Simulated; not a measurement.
# C5H8S: results and run times by method

C5H8S (SMILES C=CC(C)=CS) has 14 atoms, and is taken here as neutral and with spin multiplicity 1. A run at the CCSD(T)/def2-SVP level (128 basis functions) finished in 27 s, on 2 threads of an Arm Neoverse V2. Every run below took under a minute.

Neighbour distances: C–S 1.74 Å, C–C 1.34 to 1.50 Å, S–H 1.35 Å, C–H 1.09 to 1.10 Å. Single points, computed with an electronic-structure code. Each one ran with 2 threads of an Arm Neoverse V2.

| Method | Basis | Energy (hartree) | Correlation energy (hartree) | Wall time | Notes |
| --- | --- | --- | --- | --- | --- |
| MP2 | def2-TZVPP (309 functions) | −592.57216 | −1.00267 | 13 s | 10 frozen orbitals |
| CCSD(T) | def2-SVP (128 functions) | −592.12826 | −0.91093 | 27 s | 10 frozen orbitals |

No ratio is drawn from the two times, since the runs differ in settings.

Another geometry was used too. Neighbour distances: C–S 1.75 Å, C–C 1.33 to 1.50 Å, S–H 1.33 Å, C–H 1.08 to 1.09 Å. Single point, run with an electronic-structure code. Settings: def2-SVP (128 functions); no search from other starts. r²SCAN-D4 took 2.8 s on 2 threads of an Arm Neoverse V2. Result: energy −593.08390 hartree, HOMO–LUMO gap 3.80 eV.

The CCSD(T)/def2-SVP run was launched with `dft run input.yaml --threads 2 --pin off --max-ram 5220MiB --events-out events.jsonl --progress --plain --runs-dir runs`.

Each time is the wall time of a single run on a shared host, where other jobs can slow it. The program was a development build of December 2026, and later builds may differ in speed. Unless noted, its times include a search for a lower state from other starts. The results hold for the settings shown, and need not be converged.
